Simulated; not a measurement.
The cost of calculations on Sr33O31

The system is a supercell of composition Sr33O31 with a charge of +1 per cell. A run at the HSE06 level (64 atoms, 1×1×1 shifted k mesh) needed 54 s, on one NVIDIA GB300 GPU and 8 threads of an Arm Neoverse V2. Every run below took under a minute.

Cell: 64 atoms, edges of 10.245 Å, angles of 90°, 16.80 Å³ per atom. Single point with forces, populations and analysis of states, computed with an electronic-structure code. Settings: plane waves to 420 eV with PAW; a 1×1×1 shifted k mesh; spin-polarised; symmetry off; total moment held. HSE06 took 54 s on one NVIDIA GB300 GPU and 8 threads of an Arm Neoverse V2. Result: gap 1.01 eV, largest force 0.133 eV/Å, net moment 1.00 μB.

Starting cell: 64 atoms, edges of 10.245 Å, angles of 90°, 16.80 Å³ per atom. Its atoms' positions may differ from those above. Relaxation of the atoms, run with an electronic-structure code. Further output: populations. Settings: plane waves to 420 eV with PAW; a 1×1×1 shifted k mesh; spin-polarised; symmetry off. PBEsol took 7.5 s on one NVIDIA GB300 GPU and 8 threads of an Arm Neoverse V2. Result: gap 0.64 eV, net moment 3.00 μB.

The HSE06 run was launched with:
    dft run in.yaml --threads 8 --pin off --max-ram 118750MiB --runs-dir r --events-out ev --progress --plain --backend cuda --devices 0,

Times are wall-clock times, each measured once on a shared host, where other jobs can slow it. Other jobs may have used the GPU too. The program was a development build of December 2026, and later builds may differ in speed. With spin, its times can include a search for a lower state. Gaps lie between the cell's highest filled and lowest empty level on the k mesh. Results belong to these settings; their convergence is not shown here.
